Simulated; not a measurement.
How long does CCSD(T) take for C2H2B?

C2H2B (SMILES B=C=[CH-]) has 5 atoms, and is taken here with a charge of −1 and with spin multiplicity 3, which need not be its ground state. A run at the CCSD(T)/def2-TZVPPD level (145 basis functions) needed 34 s, on 2 threads of an Arm Neoverse V2. Every run below took under a minute.

Neighbour distances: C–C 1.26 Å, B–C 1.44 Å, C–H 1.07 Å, B–H 1.19 Å. Single point, run with an electronic-structure code. Settings: def2-TZVPPD (145 functions); unrestricted. CCSD(T) (3 frozen orbitals) took 34 s on 2 threads of an Arm Neoverse V2. Result: energy −101.92256 hartree, correlation energy −0.42868 hartree.

⟨S²⟩ of the unrestricted determinant reaches 2.29, against 2.00 for a pure spin state.

Another geometry was used too. Neighbour distances: C–C 1.33 Å, B–C 1.36 Å, C–H 1.16 Å, B–H 1.19 Å. Single point, run with an electronic-structure code. Settings: def2-SVPD (76 functions); unrestricted; no search from other starts. r²SCAN-D4 took 1.4 s on 2 threads of an Arm Neoverse V2. Result: energy −101.98679 hartree.

The CCSD(T)/def2-TZVPPD run was launched with:
    dft run input.yaml --threads 2 --pin off --max-ram 4350MiB --events-out events.jsonl --progress --plain --runs-dir runs

Each time is the wall time of a single run on a host shared with other jobs, which makes it rough. The times of the program are those of a development build of December 2026. Unless noted, its times include a search for a lower state from other starts. The results hold for the settings shown, and need not be converged.
